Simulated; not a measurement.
What PBE and CCSD(T) cost for LiBSiH4O

LiBSiH4O (SMILES [Li][O][SiH2]B) has 8 atoms, and is taken here as neutral and with spin multiplicity 1. A run at the CCSD(T)/def2-TZVPP level (179 basis functions) finished in 34 s, on 2 threads of an Arm Neoverse V2. Every run below took under a minute.

Neighbour distances include: Si–O 1.60 Å, B–Si 2.01 Å, Li–O 1.62 Å, Si–H 1.51 Å. Single points, computed with an electronic-structure code. Settings: def2-TZVPP (179 functions). Hardware for each run: 2 threads of an Arm Neoverse V2.

Method     Energy (hartree)  Correlation energy (hartree)  HOMO–LUMO gap (eV)  Wall time  Notes
PBE-D4     −399.28139        –                             –                   1.8 s
r²SCAN-D4  −399.49682        –                             –                   3.7 s
B3LYP-D4   −399.63457        –                             –                   2.6 s
PBE0-D4    −399.32321        –                             4.92                2.5 s
ωB97M-V    −399.51210        –                             –                   9.5 s
CCSD(T)    −398.92187        −0.56011                      –                   34 s       7 frozen orbitals

On like hardware and at like settings, r²SCAN-D4 took about 2.0 times as long as PBE-D4, ωB97M-V about 5.3 times and CCSD(T) about 19 times.

The CCSD(T) run was launched with:
    dft run in.yaml --threads 2 --pin off --events-out ev --progress --plain --max-ram 4352MiB

Each time is the wall time of a single run on a host shared with other jobs, which makes it rough. The times of the program are those of a development build of December 2026. Unless noted, its times include a search for a lower state from other starts. Results belong to these settings; their convergence is not shown here.
